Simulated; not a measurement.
# CH5FGaGe at 3 levels of theory: results, times and hardware

CH5FGaGe (SMILES [CH3][GeH2][Ga+][F]) has 9 atoms, and is taken here with a charge of +1 and with spin multiplicity 1. A run at the CCSD(T)/def2-SVP level (117 basis functions) needed 19 s, on 2 threads of an AMD EPYC 7R43 (Zen 3). Every run below took under a minute.

Neighbour distances include: Ga–Ge 2.56 Å, Ga–F 1.72 Å, Ge–C 1.94 Å, Ge–H 1.53 Å. Single points, run with an electronic-structure code. Hardware for each run: 2 threads of an AMD EPYC 7R43 (Zen 3).

| Method | Basis | Energy (hartree) | Correlation energy (hartree) | Wall time | Notes |
| --- | --- | --- | --- | --- | --- |
| MP2 | def2-TZVPP (228 functions) | −4139.58219 | −0.88169 | 7.2 s | 20 frozen orbitals |
| CCSD(T) | def2-SVP (117 functions) | −4138.80281 | −0.79057 | 19 s | 20 frozen orbitals |

No ratio is drawn from the two times, since the runs differ in settings.

Another geometry was used too. Neighbour distances include: Ga–Ge 2.72 Å, Ga–F 1.73 Å, Ge–C 1.97 Å, Ge–H 1.52 Å. Single point, computed with an electronic-structure code. Settings: def2-SVP (117 functions); no search from other starts. r²SCAN-D4 took 3.6 s on 2 threads of an AMD EPYC 7R43 (Zen 3). Result: energy −4141.88744 hartree, HOMO–LUMO gap 4.79 eV.

The CCSD(T)/def2-SVP run was launched with `dft run input.yaml --threads 2 --pin off --max-ram 4350MiB --events-out events.jsonl --progress --plain --runs-dir runs`.

Times are wall-clock times, each measured once on a shared host, where other jobs can slow it. The times of the program are those of a development build of December 2026. Unless noted, its times include a search for a lower state from other starts. Results belong to these settings; their convergence is not shown here.
